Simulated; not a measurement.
# What PBE and CCSD(T) cost for SiH4OBr

SiH4OBr has 7 atoms, and is taken here with a charge of +1 and with spin multiplicity 1. A run at the CCSD(T)/def2-TZVPP level (177 basis functions) finished in 62 s, on 2 threads of an Arm Neoverse V1.

Neighbour distances include: Si–Br 2.61 Å, Si–O 1.92 Å, Br–H 1.43 Å, Si–H 1.51 Å. Single points, computed with an electronic-structure code. Settings: def2-TZVPP (177 functions). Each run used 2 threads of an Arm Neoverse V1.
- PBE-D4: 1.9 s; energy −2940.41456 hartree
- r²SCAN-D4: 4.2 s; energy −2940.94383 hartree
- B3LYP-D4: 3.0 s; energy −2941.08918 hartree
- PBE0-D4: 3.0 s; energy −2940.52896 hartree, HOMO–LUMO gap 5.85 eV
- ωB97M-V: 10 s; energy −2940.83600 hartree
- CCSD(T) (15 frozen orbitals): 62 s; energy −2939.00401 hartree, correlation energy −0.69345 hartree

At the same numerical settings on the same kind of machine, r²SCAN-D4 took about 2.2 times as long as PBE-D4, ωB97M-V about 5.2 times and CCSD(T) about 32 times.

The CCSD(T) run was launched with `dft run in.yaml --threads 2 --pin off --events-out ev --progress --plain --max-ram 4352MiB`.

Times are wall-clock times, each measured once on a shared host, where other jobs can slow it. The program was a development build of December 2026, and later builds may differ in speed. Unless noted, its times include a search for a lower state from other starts. Results belong to these settings; their convergence is not shown here.
